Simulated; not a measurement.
# What revPBE and ωB97X cost for CH2F2SSi

CH2F2SSi has 7 atoms, and is taken here with a charge of −1 and with spin multiplicity 2. A run at the ωB97X/6-31G level (57 basis functions) took 10 s, on 2 threads of an Arm Neoverse V1. Every run below took under a minute.

Neighbour distances include: Si–S 2.07 Å, Si–F 1.59 Å, C–S 1.87 Å, Si–C 1.84 Å. Single points with forces, computed with an electronic-structure code. Settings: unrestricted. Each run used 2 threads of an Arm Neoverse V1.
- revPBE (ANO-RCC-VTZP, 186 functions): 27 s; energy −928.53574 hartree
- ωB97X (6-31G, 57 functions; density fitting): 10 s; energy −926.39226 hartree

No ratio is drawn from the two times, since the runs differ in settings.

The ωB97X/6-31G run was launched with `dft run in.yaml --threads 2 --pin off --events-out ev --progress --plain --max-ram 4352MiB`.

Times are wall-clock times, each measured once on a host shared with other jobs, which makes it rough. The times of the program are those of a development build of December 2026. Unless noted, its times include a search for a lower state from other starts. Results belong to these settings; their convergence is not shown here.
